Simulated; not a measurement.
# The cost of calculations on C6H17NZn

C6H17NZn has 25 atoms, and is taken here as neutral and with spin multiplicity 1. A run at the CCSD(T)/def2-TZVPP level (519 basis functions) took 34 s, on one NVIDIA H100 GPU and 11 threads of an AMD EPYC 7R13 (Zen 3). Every run below took under a minute.

Neighbour distances include: Zn–N 2.02 Å, Zn–C 1.96 to 2.30 Å, C–N 1.44 Å, C–C 1.53 Å. The geometry comes from a search for a transition state. Single points, computed with an electronic-structure code.

| Method | Basis | Energy (hartree) | Correlation energy (hartree) | HOMO–LUMO gap (eV) | Wall time | Hardware | Notes |
| --- | --- | --- | --- | --- | --- | --- | --- |
| LDA | def2-TZVPP (519 functions) | −2067.43335 | – | – | 3.1 s | 1 × NVIDIA H100 + 11 threads, AMD EPYC 7R13 (Zen 3) |  |
| PBE-D4 | def2-TZVPP (519 functions) | −2072.39566 | – | – | 2.0 s | 1 × NVIDIA H100 + 11 threads, AMD EPYC 7R13 (Zen 3) |  |
| B97M-V | def2-TZVPP (519 functions) | −2072.69316 | – | – | 4.7 s | 1 × NVIDIA H100 + 11 threads, AMD EPYC 7R13 (Zen 3) |  |
| r²SCAN-D4 | def2-TZVPP (519 functions) | −2072.86507 | – | – | 2.5 s | 1 × NVIDIA H100 + 11 threads, AMD EPYC 7R13 (Zen 3) |  |
| HF | STO-3G (70 functions) | −2045.16778 | – | – | 3.5 s | 11 threads, AMD EPYC 7R13 (Zen 3) |  |
| B3LYP-D4 | def2-TZVPP (519 functions) | −2073.15446 | – | – | 2.1 s | 1 × NVIDIA H100 + 11 threads, AMD EPYC 7R13 (Zen 3) |  |
| PBE0-D4 | def2-TZVPP (519 functions) | −2072.45901 | – | 5.54 | 2.4 s | 1 × NVIDIA H100 + 11 threads, AMD EPYC 7R13 (Zen 3) |  |
| ωB97M-V | def2-TZVPP (519 functions) | −2072.77725 | – | – | 2.9 s | 1 × NVIDIA H100 + 11 threads, AMD EPYC 7R13 (Zen 3) |  |
| B2PLYP | def2-TZVPP (519 functions) | −2072.48981 | – | – | 3.0 s | 1 × NVIDIA H100 + 11 threads, AMD EPYC 7R13 (Zen 3) | 16 frozen orbitals |
| MP2 | def2-QZVPP (1009 functions) | −2071.36667 | −1.95593 | – | 6.0 s | 1 × NVIDIA H100 + 11 threads, AMD EPYC 7R13 (Zen 3) | 16 frozen orbitals |
| RPA@PBE | def2-TZVPP (519 functions) | −2072.11432 | −2.87007 | – | 3.9 s | 1 × NVIDIA H100 + 11 threads, AMD EPYC 7R13 (Zen 3) | 16 frozen orbitals |
| CCSD(T) | def2-TZVPP (519 functions) | −2071.29458 | −1.93950 | – | 34 s | 1 × NVIDIA H100 + 11 threads, AMD EPYC 7R13 (Zen 3) | 16 frozen orbitals |

No ratio to PBE-D4/def2-TZVPP is drawn for the higher levels, because of different settings or a GPU on a shared host.

The CCSD(T)/def2-TZVPP run was launched with `dft run in.yaml --threads 11 --pin off --events-out ev --progress --plain --max-ram 174080MiB --backend cuda --devices 0, --max-vram 75GiB`.

Each time is the wall time of a single run on a host shared with other jobs, which makes it rough. The program was a development build of December 2026, and later builds may differ in speed. Unless noted, its times include a search for a lower state from other starts. Results belong to these settings; their convergence is not shown here.
